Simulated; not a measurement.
# The cost of calculations on AlB2

AlB2 has 3 atoms, and is taken here as neutral and with spin multiplicity 2. A run at the RPA@PBE/def2-TZVP level (99 basis functions) needed 0.85 s, on 4 threads of an Arm Neoverse V2, building on an earlier run.

Neighbour distances: Al–B 2.01 Å, B–B 1.56 Å. Single points, run with an electronic-structure code. Settings: def2-TZVP (99 functions); unrestricted; no search from other starts; started from an earlier run. Each one ran with 4 threads of an Arm Neoverse V2.

| Method | Energy (hartree) | Correlation energy (hartree) | Dipole (D) | Wall time | Notes |
| --- | --- | --- | --- | --- | --- |
| PBE-D4 | −291.72423 | – | 2.66 | 0.75 s | also forces |
| r²SCAN-D4 | −291.87066 | – | – | 2.9 s |  |
| HF | −291.08220 | – | – | 0.70 s |  |
| CAM-B3LYP-D4 | −291.87568 | – | – | 3.4 s |  |
| r²SCAN0-D4 | −291.85450 | – | – | 5.5 s |  |
| r²SCANh-D4 | −291.86374 | – | – | 6.0 s |  |
| PBE-QIDH | −291.61851 | – | – | 2.0 s | 7 frozen orbitals |
| MP2 | −291.27137 | −0.18916 | – | 0.65 s | 7 frozen orbitals |
| RPA@PBE | −291.48486 | −0.45569 | – | 0.85 s | 7 frozen orbitals |

No ratio to PBE-D4 is drawn for the higher levels, since the runs differ in settings. ⟨S²⟩ of the unrestricted determinant reaches 1.92, against 0.75 for a pure spin state.

The RPA@PBE run was launched with `dft run in.yaml --threads 4 --pin off --events-out ev --progress --plain --max-ram 3916MiB`.

Each time is the wall time of a single run on a host shared with other jobs, which makes it rough. The program was a development build of December 2026, and later builds may differ in speed. The results hold for the settings shown, and need not be converged.
